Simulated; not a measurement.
# How long does CCSD(T) take for Sn2H4S2?

Sn2H4S2 has 8 atoms, and is taken here as neutral and with spin multiplicity 1. A run at the CCSD(T)/def2-SVP level (108 basis functions) finished in 11 s, on 4 threads of an Arm Neoverse V1, building on an earlier run. Every run below took under a minute.

Neighbour distances: Sn–Sn 3.29 Å, Sn–S 2.46 Å, Sn–H 1.73 Å. Single points, run with an electronic-structure code. Settings: no search from other starts; core potential; started from an earlier run. Hardware for each run: 4 threads of an Arm Neoverse V1.

| Method | Basis | Energy (hartree) | Correlation energy (hartree) | HOMO–LUMO gap (eV) | Wall time | Notes |
| --- | --- | --- | --- | --- | --- | --- |
| LDA | def2-TZVP (198 functions) | −1224.05448 | – | 3.52 | 2.3 s |  |
| PBE-D4 | def2-TZVP (198 functions) | −1227.15047 | – | 3.67 | 3.4 s |  |
| r²SCAN-D4 | def2-TZVP (198 functions) | −1227.60393 | – | 4.15 | 8.5 s | also forces |
| B3LYP-D4 | def2-TZVP (198 functions) | −1227.68935 | – | 5.19 | 7.0 s |  |
| PBE0-D4 | def2-TZVP (198 functions) | −1227.23583 | – | 5.70 | 7.5 s |  |
| ωB97M-V | def2-TZVP (198 functions) | −1227.34473 | – | 9.47 | 15 s |  |
| MP2 | def2-TZVP (198 functions) | −1225.17006 | −0.97204 | – | 6.5 s | 18 frozen orbitals |
| RPA@PBE | def2-TZVP (198 functions) | −1225.61289 | −1.48891 | – | 9.5 s | 18 frozen orbitals |
| CCSD(T) | def2-SVP (108 functions) | −1224.44446 | −0.54237 | – | 11 s | 18 frozen orbitals |

No ratio to PBE-D4/def2-TZVP is drawn for the higher levels, because of different settings or a start from an earlier run.

The CCSD(T)/def2-SVP run was launched with `dft run in.yaml --threads 4 --pin off --events-out ev --progress --plain --max-ram 3916MiB`.

Times are wall-clock times, each measured once on a shared host, where other jobs can slow it. The times of the program are those of a development build of December 2026. The results hold for the settings shown, and need not be converged.
